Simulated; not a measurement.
# The cost of calculations on C3H3F2Li

C3H3F2Li has 9 atoms, and is taken here as neutral and with spin multiplicity 1. A run at the r²SCAN-D4/def2-SVP level (94 basis functions) finished in 1.9 s, on 2 threads of an Arm Neoverse V1. Every run below took under ten seconds.

Neighbour distances include: C–F 1.40 Å, C–C 1.31 to 1.47 Å, Li–F 1.54 to 1.83 Å, Li–C 2.49 to 2.55 Å. Single points, run with an electronic-structure code. Hardware for each run: 2 threads of an Arm Neoverse V1.
- r²SCAN-D4 (def2-SVP, 94 functions; no search from other starts): 1.9 s; energy −322.89040 hartree
- HF (STO-3G, 33 functions): 0.22 s; energy −317.30074 hartree

No cost ratio is given, since the runs differ in settings.

The r²SCAN-D4/def2-SVP run was launched with `dft run input.yaml --threads 2 --pin off --max-ram 4350MiB --events-out events.jsonl --progress --plain --runs-dir runs`.

Times are wall-clock times, each measured once on a host shared with other jobs, which makes it rough. The program was a development build of December 2026, and later builds may differ in speed. Unless noted, its times include a search for a lower state from other starts. The results hold for the settings shown, and need not be converged.
